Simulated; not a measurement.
MoCdO4: results and run times by method

The system is a crystal of composition MoCdO4. A run at the HSE06 level (12 atoms, 4×4×4 k mesh) finished in 4.4 min, on 4 threads of an Arm Neoverse V1. Every run below took under five minutes.

Cell: 12 atoms, space group I4_1/a, edges of 6.638 Å, angles of 134.4°, 134.4° and 66.4°, 12.23 Å³ per atom. Single points with forces, stress and bands on a path, computed with an electronic-structure code. Settings: no spin polarisation. Hardware for each run: 4 threads of an Arm Neoverse V1.

Method  Basis        k mesh  Gap (eV)  Pressure (GPa)  Largest force (eV/Å)  Wall time  Notes
PBE     PAW, 420 eV  8×8×8   2.40      7.0             0.223                 19 s
r²SCAN  PAW, 500 eV  8×8×8   2.82      1.5             0.057                 36 s
HSE06   PAW, 420 eV  4×4×4   3.83      −0.6            0.770                 4.4 min
PBE0    PAW, 420 eV  4×4×4   4.59      −0.8            0.768                 4.4 min    also fields on a grid

No ratio to PBE is drawn for r²SCAN, HSE06 or PBE0, since the runs differ in settings.

Starting cell: 12 atoms, space group I4_1/a, edges of 6.709 Å, angles of 134.6°, 134.6° and 66.2°, 12.57 Å³ per atom. Relaxations of cell and atoms, computed with an electronic-structure code. Settings: a 6×6×6 k mesh; no spin polarisation. Each run used 4 threads of an Arm Neoverse V1.

Method        Basis        Relaxed volume (Å³/atom)  Gap (eV)  Wall time
PBE-D4        PAW, 420 eV  12.60                     2.40      20 s
r²SCAN+rVV10  PAW, 500 eV  12.23                     2.82      80 s

No cost ratio is given, since the runs differ in settings.

The HSE06 run was launched with:
    dft run input.yaml --threads 4 --pin off --max-ram 7372MiB --backend cpu --events-out ev --progress --plain --runs-dir out

Each time is the wall time of a single run on a host shared with other jobs, which makes it rough. The times of the program are those of a development build of December 2026. Gaps are read on the k mesh, which can miss the band edges. The results hold for the settings shown, and need not be converged.
